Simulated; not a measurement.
# The cost of calculations on CH3AlClF

CH3AlClF has 7 atoms, and is taken here as neutral and with spin multiplicity 1. A run at the CCSD(T)/def2-TZVPP level (188 basis functions) needed 45 s, on 2 threads of an Arm Neoverse V1.

Neighbour distances include: Al–Cl 2.41 Å, C–Cl 1.92 Å, Al–C 1.98 Å, C–F 1.34 Å. Single points, run with an electronic-structure code. Each one ran with 2 threads of an Arm Neoverse V1.

| Method | Basis | Energy (hartree) | Correlation energy (hartree) | HOMO–LUMO gap (eV) | Dipole (D) | Wall time | Notes |
| --- | --- | --- | --- | --- | --- | --- | --- |
| LDA | def2-TZVPP (188 functions) | −838.88860 | – | 4.73 | – | 1.2 s |  |
| BLYP-D4 | def2-TZVPP (188 functions) | −842.42406 | – | 4.85 | – | 2.0 s |  |
| B97M-V | def2-TZVPP (188 functions) | −842.22976 | – | 5.51 | – | 8.0 s |  |
| r²SCAN-D4 | def2-TZVPP (188 functions) | −842.31730 | – | 5.44 | 1.21 | 4.7 s | also forces |
| HSE06-D4 | def2-TZVPP (188 functions) | −842.01099 | – | 6.43 | – | 3.2 s |  |
| PBE0-D4 | def2-TZVPP (188 functions) | −842.03128 | – | 7.21 | – | 2.9 s |  |
| ωB97X-V | def2-TZVPP (188 functions) | −842.28451 | – | 11.60 | – | 7.5 s |  |
| PBE-QIDH | def2-TZVPP (188 functions) | −841.83524 | – | – | – | 5.5 s | 12 frozen orbitals |
| MP2 | def2-QZVPP (344 functions) | −841.29611 | −0.74887 | – | – | 14 s | 12 frozen orbitals |
| RPA@PBE | def2-TZVPP (188 functions) | −841.60151 | −1.13591 | – | – | 4.3 s | 12 frozen orbitals |
| CCSD(T) | def2-TZVPP (188 functions) | −841.27444 | −0.75338 | – | – | 45 s | 12 frozen orbitals |

With matching settings and hardware, PBE-QIDH/def2-TZVPP took about 4.4 times as long as LDA/def2-TZVPP, RPA@PBE/def2-TZVPP about 3.4 times and CCSD(T)/def2-TZVPP about 36 times. No ratio to LDA/def2-TZVPP is drawn for r²SCAN-D4/def2-TZVPP or MP2/def2-QZVPP, since the runs differ in settings.

The CCSD(T)/def2-TZVPP run was launched with `dft run in.yaml --threads 2 --pin off --events-out ev --progress --plain --max-ram 4352MiB`.

Each time is the wall time of a single run on a shared host, where other jobs can slow it. The program was a development build of December 2026, and later builds may differ in speed. Unless noted, its times include a search for a lower state from other starts. Results belong to these settings; their convergence is not shown here.
